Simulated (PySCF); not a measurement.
What BLYP and r²SCAN cost for YbH2

YbH2 has 3 atoms, and is taken here as neutral and with spin multiplicity 1. A run at the r²SCAN level (91 basis functions) took 5.5 s in PySCF, on 2 threads of an Arm Neoverse V1, building on an earlier run. Every run below took under ten seconds.

Neighbour distances: Yb–H 2.07 Å. Single points with forces, computed with PySCF 2.14.0. Settings: Yb def2-SVP with ECP28, H def2-SVP (91 functions); density fitting; started from an earlier run. Hardware for each run: 2 threads of an Arm Neoverse V1.

Method  Energy (hartree)  HOMO–LUMO gap (eV)  Dipole (D)  Wall time
BLYP    −1160.49349       0.77                4.38        4.3 s
r²SCAN  −1159.84328       0.88                4.77        5.5 s

No ratio is drawn from the two times, because of a start from an earlier run.

The r²SCAN run was launched with:
    OMP_NUM_THREADS=2 python run.py

Each time is the wall time of a single run on a host shared with other jobs, which makes it rough. The results hold for the settings shown, and need not be converged.
